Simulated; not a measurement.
# What r²SCAN and CCSD(T) cost for BSi3H8F

BSi3H8F (SMILES B[SiH2][SiH](F)[SiH3]) has 13 atoms, and is taken here as neutral and with spin multiplicity 1. A run at the CCSD(T)/def2-SVP level (122 basis functions) finished in 6.0 s, on 2 threads of an Intel Xeon 6975P-C (Granite Rapids). Every run below took under ten seconds.

Neighbour distances include: Si–Si 2.34 to 2.37 Å, Si–F 1.65 Å, B–Si 1.99 Å, Si–H 1.49 to 1.50 Å. Single points, run with an electronic-structure code. Each run used 2 threads of an Intel Xeon 6975P-C (Granite Rapids).
- MP2 (def2-TZVPP, 300 functions; 17 frozen orbitals): 6.3 s; energy −996.40364 hartree, correlation energy −0.72195 hartree
- CCSD(T) (def2-SVP, 122 functions; 17 frozen orbitals): 6.0 s; energy −995.87178 hartree, correlation energy −0.65784 hartree

No ratio is drawn from the two times, since the runs differ in settings.

Another geometry was used too. Neighbour distances include: Si–Si 2.31 to 2.35 Å, Si–F 1.64 Å, B–Si 1.94 Å, Si–H 1.47 to 1.48 Å. Single point, computed with an electronic-structure code. Settings: def2-SVP (122 functions); no search from other starts. r²SCAN-D4 took 1.3 s on 2 threads of an Intel Xeon 6975P-C (Granite Rapids). Result: energy −997.45849 hartree, HOMO–LUMO gap 3.75 eV.

The CCSD(T)/def2-SVP run was launched with `dft run input.yaml --threads 2 --pin off --max-ram 5220MiB --events-out events.jsonl --progress --plain --runs-dir runs`.

Each time is the wall time of a single run on a shared host, where other jobs can slow it. The times of the program are those of a development build of December 2026. Unless noted, its times include a search for a lower state from other starts. The results hold for the settings shown, and need not be converged.
